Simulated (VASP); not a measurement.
# What PBE and r²SCAN cost for Zr4Ir2Ge

The system is a crystal of composition Zr4Ir2Ge. A run at the r²SCAN level (7 atoms, 6×6×10 k mesh) needed 22 min in VASP, with 1 MPI rank on an AMD EPYC (Zen 5).

Cell: 7 atoms, space group P4/mmm, edges of 6.938, 6.938 and 3.010 Å, angles of 90°, 20.70 Å³ per atom. Single points with forces and stress, computed with VASP 6.6.1. Settings: a 6×6×10 k mesh; no spin polarisation.

| Method | Basis | Gap (eV) | Pressure (GPa) | Largest force (eV/Å) | Wall time | Hardware | Notes |
| --- | --- | --- | --- | --- | --- | --- | --- |
| PBE | PAW (Ge_d, Ir, Zr_sv), 500 eV | none | 0.0 | 0.002 | 6.3 min | 1 MPI rank, Intel Xeon |  |
| r²SCAN | PAW (Ge_d, Ir, Zr_sv), 550 eV | none | −1.2 | 0.224 | 22 min | 1 MPI rank, AMD EPYC (Zen 5) | also fields on a grid |

No cost ratio is given, since the runs differ in hardware and settings. The time of r²SCAN includes a first step with PBE, which took 5.6 min.

Each step of the r²SCAN run was launched with `mpirun -np 1 vasp_std > vasp.out`.

Times are wall-clock times, each measured once on a host shared with other jobs, which makes it rough. The results hold for the settings shown, and need not be converged.
